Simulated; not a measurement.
# Timings for Cd10H28S10: PBE, PBE0 and more

Cd10H28S10 has 48 atoms, and is taken here as neutral and with spin multiplicity 1. A run at the PBE0-D4/def2-TZVP level (938 basis functions) took 14 s, on one NVIDIA H100 GPU and 4 threads of an AMD EPYC 7R13 (Zen 3), building on an earlier run. Every run below took under a minute.

Neighbour distances: Cd–Cd 3.15 to 3.48 Å, Cd–S 2.46 to 3.09 Å, Cd–H 1.68 to 1.91 Å, S–H 1.35 to 1.43 Å. No bond of normal length joins Cd9H26S10 and CdH2, which come within 3.15 Å. Single points, computed with an electronic-structure code. Settings: def2-TZVP (938 functions); no search from other starts; density fitting; core potential; started from an earlier run. Hardware for each run: one NVIDIA H100 GPU and 4 threads of an AMD EPYC 7R13 (Zen 3).

| Method | Energy (hartree) | HOMO–LUMO gap (eV) | Dipole (D) | Wall time | Notes |
| --- | --- | --- | --- | --- | --- |
| PBE-D4 | −5675.00352 | 3.66 | 3.43 | 12 s | also forces |
| r²SCAN-D4 | −5677.00929 | 4.13 | – | 12 s |  |
| PBE0-D4 | −5675.25086 | 5.49 | – | 14 s |  |

No ratio to PBE-D4 is drawn for r²SCAN-D4 or PBE0-D4, since the runs differ in settings.

The PBE0-D4 run was launched with `dft run in.yaml --threads 4 --pin off --events-out ev --progress --plain --max-ram 66560MiB --backend cuda --devices 0, --max-vram 37GiB`.

Each time is the wall time of a single run on a shared host, where other jobs can slow it. Other jobs may have used the GPU too. The program was a development build of December 2026, and later builds may differ in speed. The results hold for the settings shown, and need not be converged.
